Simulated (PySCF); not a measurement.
# What ωB97X-D and PBE0 cost for C10H10O

C10H10O (SMILES C=Cc1ccc(C(C)=O)cc1) has 21 atoms, and is taken here as neutral and with spin multiplicity 1. An NMR calculation at the PBE0/pcSseg-1 level (237 basis functions) needed 44 s in PySCF, on 2 threads of an Intel Xeon Platinum 8488C (Sapphire Rapids). Every run below took under five minutes.

Neighbour distances: C–O 1.21 Å, C–C 1.34 to 1.51 Å, C–H 1.09 to 1.10 Å. NMR calculations, run with PySCF 2.14.0 (with in-house routines). Settings: density fitting. Each run used 2 threads of an Intel Xeon Platinum 8488C (Sapphire Rapids).

| Method | Basis | Mean C shielding (ppm) | Mean H shielding (ppm) | HOMO–LUMO gap (eV) | Wall time | Notes |
| --- | --- | --- | --- | --- | --- | --- |
| PBE0 | pcSseg-1 (237 functions) | 53.7 | 25.50 | 4.92 | 44 s | also field gradients, a triplet excitation and fields on a grid |
| ωB97X-D | pcSseg-2 (536 functions) | 47.7 | 25.45 | 8.20 | 3.4 min |  |

No cost ratio is given, since the runs differ in settings.

Each time is the wall time of a single run on a shared host, where other jobs can slow it. Results belong to these settings; their convergence is not shown here.
